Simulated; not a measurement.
# C4H5GeNSe at 2 levels of theory: results, times and hardware

C4H5GeNSe (SMILES N#C[Se]CC#[C][GeH3]) has 12 atoms, and is taken here as neutral and with spin multiplicity 1. A run at the r²SCAN-D4/def2-SVP level (159 basis functions) finished in 2.5 s, on 4 threads of an Arm Neoverse V2. Every run below took under ten seconds.

Neighbour distances include: C–Se 1.82 to 2.02 Å, Ge–C 1.89 Å, C–N 1.15 Å, C–C 1.21 to 1.43 Å. Single points, run with an electronic-structure code. Each run used 4 threads of an Arm Neoverse V2.

| Method | Basis | Energy (hartree) | Wall time | Notes |
| --- | --- | --- | --- | --- |
| r²SCAN-D4 | def2-SVP (159 functions) | −4687.79088 | 2.5 s | no search from other starts |
| HF | STO-3G (66 functions) | −4631.52138 | 0.36 s |  |

No cost ratio is given, since the runs differ in settings.

The r²SCAN-D4/def2-SVP run was launched with `dft run input.yaml --threads 4 --pin off --max-ram 7830MiB --events-out events.jsonl --progress --plain --runs-dir runs`.

Each time is the wall time of a single run on a host shared with other jobs, which makes it rough. The program was a development build of December 2026, and later builds may differ in speed. Unless noted, its times include a search for a lower state from other starts. The results hold for the settings shown, and need not be converged.
